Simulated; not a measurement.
# CH9ClSi2 at 12 levels of theory: results, times and hardware

CH9ClSi2 has 13 atoms, and is taken here as neutral and with spin multiplicity 1. A run at the CCSD(T)/def2-TZVPP level (283 basis functions) finished in 1.9 min, on 8 threads of an Arm Neoverse V1.

Neighbour distances: Si–Cl 2.06 Å, Si–C 1.86 Å, Si–H 1.48 to 1.49 Å, C–H 1.09 Å. No bond of normal length joins CH5ClSi and SiH4, which come within 2.86 Å. The geometry need not be a minimum. Single points, run with an electronic-structure code. Hardware for each run: 8 threads of an Arm Neoverse V1.

| Method | Basis | Energy (hartree) | Correlation energy (hartree) | HOMO–LUMO gap (eV) | Wall time | Notes |
| --- | --- | --- | --- | --- | --- | --- |
| BLYP-D4 | def2-TZVPP (283 functions) | −1082.75841 | – | – | 1.7 s |  |
| PBE-D4 | def2-TZVPP (283 functions) | −1082.23083 | – | – | 1.5 s |  |
| B97M-V | def2-TZVPP (283 functions) | −1082.52660 | – | – | 6.5 s |  |
| r²SCAN-D4 | def2-TZVPP (283 functions) | −1082.67840 | – | – | 3.1 s |  |
| HF | STO-3G (41 functions) | −1068.47983 | – | – | 0.10 s |  |
| B3LYP-D4 | def2-TZVPP (283 functions) | −1082.87766 | – | – | 2.1 s |  |
| PBE0-D4 | def2-TZVPP (283 functions) | −1082.34304 | – | 9.13 | 2.4 s |  |
| ωB97M-V | def2-TZVPP (283 functions) | −1082.67634 | – | – | 6.5 s |  |
| B2PLYP | def2-TZVPP (283 functions) | −1082.37192 | – | – | 3.9 s | 16 frozen orbitals |
| MP2 | def2-QZVPP (537 functions) | −1081.29859 | −0.69362 | – | 19 s | 16 frozen orbitals |
| RPA@PBE | def2-TZVPP (283 functions) | −1081.70475 | −1.18883 | – | 3.8 s | 16 frozen orbitals |
| CCSD(T) | def2-TZVPP (283 functions) | −1081.31570 | −0.74403 | – | 1.9 min | 16 frozen orbitals |

On like hardware and at like settings, B2PLYP/def2-TZVPP took about 2.6 times as long as PBE-D4/def2-TZVPP, RPA@PBE/def2-TZVPP about 2.6 times and CCSD(T)/def2-TZVPP about 77 times. No ratio to PBE-D4/def2-TZVPP is drawn for MP2/def2-QZVPP, since the runs differ in settings.

The CCSD(T)/def2-TZVPP run was launched with `dft run in.yaml --threads 8 --pin off --events-out ev --progress --plain --max-ram 19148MiB`.

Times are wall-clock times, each measured once on a host shared with other jobs, which makes it rough. The program was a development build of December 2026, and later builds may differ in speed. Unless noted, its times include a search for a lower state from other starts. The results hold for the settings shown, and need not be converged.
